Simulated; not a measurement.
# The cost of calculations on C4H5FO3

C4H5FO3 (SMILES CC1(F)COC(=O)O1) has 13 atoms, and is taken here as neutral and with spin multiplicity 3, which need not be its ground state. A run at the PBE0/def2-SVPD level (212 basis functions) finished in 40 s, on 2 threads of an Arm Neoverse V1. Every run below took under a minute.

Neighbour distances: C–F 1.38 Å, C–O 1.18 to 1.42 Å, C–C 1.51 to 1.54 Å, C–H 1.10 Å. Single point, run with an electronic-structure code. Settings: def2-SVPD (212 functions); unrestricted. PBE0 took 40 s on 2 threads of an Arm Neoverse V1. Result: energy −479.89890 hartree.

Another geometry was used too. Neighbour distances: C–F 1.38 Å, C–O 1.18 to 1.41 Å, C–C 1.52 to 1.55 Å, C–H 1.09 Å. Single point, computed with an electronic-structure code. Settings: def2-SVP (137 functions); unrestricted; no search from other starts. r²SCAN-D4 took 9.9 s on 2 threads of an Arm Neoverse V1. Result: energy −480.12738 hartree.

The PBE0/def2-SVPD run was launched with `dft run input.yaml --threads 2 --pin off --max-ram 5220MiB --events-out events.jsonl --progress --plain --runs-dir runs`.

Times are wall-clock times, each measured once on a shared host, where other jobs can slow it. The program was a development build of December 2026, and later builds may differ in speed. Unless noted, its times include a search for a lower state from other starts. The results hold for the settings shown, and need not be converged.
